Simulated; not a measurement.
# How long does CCSD(T) take for C4H8ClFO?

C4H8ClFO (SMILES CC(F)(Cl)CCO) has 15 atoms, and is taken here as neutral and with spin multiplicity 1. A run at the CCSD(T)/def2-SVP level (142 basis functions) took 40 s, on 4 threads of an Arm Neoverse V1. Every run below took under a minute.

Neighbour distances include: C–Cl 1.83 Å, C–F 1.39 Å, C–O 1.41 Å, C–C 1.51 to 1.53 Å. Single points, run with an electronic-structure code. Each one ran with 4 threads of an Arm Neoverse V1.
- MP2 (def2-TZVPP, 340 functions; 11 frozen orbitals): 14 s; energy −791.44655 hartree, correlation energy −1.37034 hartree
- CCSD(T) (def2-SVP, 142 functions; 11 frozen orbitals): 40 s; energy −790.69648 hartree, correlation energy −1.16739 hartree

No ratio is drawn from the two times, since the runs differ in settings.

Another geometry was used too. Neighbour distances include: C–Cl 1.80 Å, C–F 1.37 Å, C–O 1.40 Å, C–C 1.52 to 1.54 Å. Single point, computed with an electronic-structure code. Settings: def2-SVP (142 functions); no search from other starts. r²SCAN-D4 took 2.3 s on 4 threads of an Arm Neoverse V1. Result: energy −791.90915 hartree.

The CCSD(T)/def2-SVP run was launched with `dft run input.yaml --threads 4 --pin off --max-ram 7830MiB --events-out events.jsonl --progress --plain --runs-dir runs`.

Times are wall-clock times, each measured once on a host shared with other jobs, which makes it rough. The times of the program are those of a development build of December 2026. Unless noted, its times include a search for a lower state from other starts. The results hold for the settings shown, and need not be converged.
